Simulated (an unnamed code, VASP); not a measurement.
Ga30Sb2As32 at 3 levels of theory: results, times and hardware

The system is a supercell of composition Ga30Sb2As32. A run at the HSE06 level (64 atoms, 1×1×1 shifted k mesh) needed 78 s in the unnamed code, on one NVIDIA H100 GPU and 4 threads of an AMD EPYC 7R13 (Zen 3).

Cell: 64 atoms, edges of 11.320 Å, angles of 90°, 22.67 Å³ per atom. Single points with forces, populations and analysis of states, run with the unnamed code. Settings: a 1×1×1 shifted k mesh; no spin polarisation; symmetry off. Each run used one NVIDIA H100 GPU and 4 threads of an AMD EPYC 7R13 (Zen 3).

Method  Basis        Gap (eV)  Largest force (eV/Å)  Wall time
r²SCAN  PAW, 500 eV  0.95      0.074                 9.8 s
HSE06   PAW, 420 eV  –         0.094                 78 s

No ratio is drawn from the two times, since the runs differ in settings. At one k point in this cell, the results of HSE06 may be off.

Cell: 64 atoms, edges of 11.320 Å, angles of 90°, 22.67 Å³ per atom. Its atoms' positions may differ from those above. Single point with forces and stress, computed with VASP 6.6.1. Settings: plane waves to 400 eV with PAW (As, Ga_d, Sb); a 1×1×1 shifted k mesh; no spin polarisation; symmetry off; PBEsol with 1 MPI rank on an Intel Xeon Platinum 8259CL (Cascade Lake). Result: gap 0.13 eV, pressure 1.6 GPa, largest force 0.429 eV/Å.

The HSE06 run was launched with:
    dft run in.yaml --threads 4 --pin off --max-ram 42750MiB --runs-dir r --events-out ev --progress --plain --backend cuda --devices 0, --max-vram 37GiB

Times are wall-clock times, each measured once on a shared host, where other jobs can slow it. Other jobs may have used the GPU too. The unnamed code was a development build of December 2026, and later builds may differ in speed. Gaps lie between the cell's highest filled and lowest empty level on the k mesh. Results belong to these settings; their convergence is not shown here.
